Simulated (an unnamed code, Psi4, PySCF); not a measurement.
# GaH3O2: results and run times by method

GaH3O2 (SMILES [OH][GaH][OH]) has 6 atoms, and is taken here as neutral and with spin multiplicity 1. A run at the CCSD(T)/def2-TZVPP level (152 basis functions) needed 15 s in the unnamed code, on 4 threads of an Arm Neoverse V1.

Neighbour distances: Ga–O 1.78 to 1.79 Å, Ga–H 1.55 Å, O–H 0.96 Å. Single points, computed with the unnamed code.

| Method | Basis | Energy (hartree) | Correlation energy (hartree) | HOMO–LUMO gap (eV) | Wall time | Hardware | Notes |
| --- | --- | --- | --- | --- | --- | --- | --- |
| LDA | def2-TZVPP (152 functions) | −2073.11538 | – | 5.66 | 1.0 s | 4 threads, Arm Neoverse V1 |  |
| BLYP-D4 | def2-TZVPP (152 functions) | −2077.28708 | – | 5.64 | 0.91 s | 4 threads, Arm Neoverse V1 |  |
| B97M-V | def2-TZVPP (152 functions) | −2076.81662 | – | 6.21 | 3.2 s | 4 threads, Arm Neoverse V1 |  |
| r²SCAN-D4 | def2-TZVPP (152 functions) | −2077.15125 | – | – | 3.5 s | 2 threads, Arm Neoverse V1 |  |
| HSE06-D4 | def2-TZVPP (152 functions) | −2076.81229 | – | 7.37 | 1.2 s | 4 threads, Arm Neoverse V1 |  |
| PBE0-D4 | def2-TZVPP (152 functions) | −2076.81968 | – | 8.15 | 1.1 s | 4 threads, Arm Neoverse V1 |  |
| r²SCAN0-D4 | def2-TZVPP (152 functions) | −2077.09947 | – | 8.62 | 2.0 s | 4 threads, Arm Neoverse V1 |  |
| PBE-QIDH | def2-TZVPP (152 functions) | −2076.46467 | – | – | 2.4 s | 4 threads, Arm Neoverse V1 | 11 frozen orbitals |
| MP2 | def2-QZVPP (293 functions) | −2075.90513 | −1.00666 | – | 5.5 s | 4 threads, Arm Neoverse V1 | 11 frozen orbitals |
| RPA@PBE | def2-TZVPP (152 functions) | −2075.88669 | −1.09446 | – | 1.8 s | 4 threads, Arm Neoverse V1 | 11 frozen orbitals |
| CCSD(T) | def2-TZVPP (152 functions) | −2075.59635 | −0.74648 | – | 15 s | 4 threads, Arm Neoverse V1 | 11 frozen orbitals |

With matching settings and hardware, PBE-QIDH/def2-TZVPP took about 2.3 times as long as LDA/def2-TZVPP, RPA@PBE/def2-TZVPP about 1.7 times and CCSD(T)/def2-TZVPP about 14 times. No ratio to LDA/def2-TZVPP is drawn for r²SCAN-D4/def2-TZVPP or MP2/def2-QZVPP, since the runs differ in hardware or settings.

Neighbour distances: Ga–O 1.78 to 1.79 Å, Ga–H 1.55 Å, O–H 0.96 Å. Single points, computed with PySCF 2.14.0. Settings: def2-TZVPP (152 functions). Each run used 1 thread of an Arm Neoverse V2.

| Method | Energy (hartree) | Correlation energy (hartree) | HOMO–LUMO gap (eV) | Dipole (D) | Notes |
| --- | --- | --- | --- | --- | --- |
| PBE-D4 | −2076.78365 | – | 5.71 | 1.60 |  |
| r²SCAN-D4 | −2077.15126 | – | 6.39 | 1.68 |  |
| PBE0-D4 | −2076.81971 | – | 8.15 | 1.74 |  |
| B2PLYP | −2076.77607 | – | – | – | 11 frozen orbitals |
| MP2 | −2075.56935 | −0.71948 | – | – | 11 frozen orbitals |

No ratio to PBE-D4 is drawn for the higher levels, since the runs differ in settings.

Neighbour distances: Ga–O 1.78 to 1.79 Å, Ga–H 1.55 Å, O–H 0.96 Å. Single points, computed with Psi4 1.11. Settings: density fitting. Each run used 2 threads of an AMD EPYC 7R43 (Zen 3).

| Method | Basis | Energy (hartree) | Correlation energy (hartree) | HOMO–LUMO gap (eV) | Dipole (D) | Notes |
| --- | --- | --- | --- | --- | --- | --- |
| PBE-D4 | def2-TZVPP (152 functions) | −2076.78371 | – | 5.71 | 1.61 |  |
| r²SCAN-D4 | def2-TZVPP (152 functions) | −2077.15133 | – | 6.39 | 1.68 |  |
| ωB97M-V | def2-TZVPP (152 functions) | −2077.08172 | – | 12.33 | 1.77 |  |
| MP2 | def2-QZVPP (293 functions) | −2075.90484 | −1.00646 | – | – | 11 frozen orbitals; density fitting for correlation |
| CCSD(T) | def2-TZVPP (152 functions) | −2075.59672 | −0.74693 | – | – | 11 frozen orbitals; density fitting for correlation |

No ratio to PBE-D4/def2-TZVPP is drawn for the higher levels, since the runs differ in settings.

Another geometry was used too. Neighbour distances: Ga–O 1.77 to 1.89 Å, Ga–H 1.53 Å, O–H 0.97 to 1.14 Å. The geometry need not be a minimum. Single point, run with the unnamed code. Settings: 6-31G (51 functions). CCSDT (11 frozen orbitals) took 17 s on 4 threads of an Arm Neoverse V1. Result: energy −2074.80832 hartree, correlation energy −0.48612 hartree.

The CCSD(T)/def2-TZVPP (unnamed code) run was launched with `dft run in.yaml --threads 4 --pin off --events-out ev --progress --plain --max-ram 10444MiB`.

Times are wall-clock times, each measured once on a host shared with other jobs, which makes it rough. The unnamed code was a development build of December 2026, and later builds may differ in speed. Unless noted, its times include a search for a lower state from other starts. The results hold for the settings shown, and need not be converged.
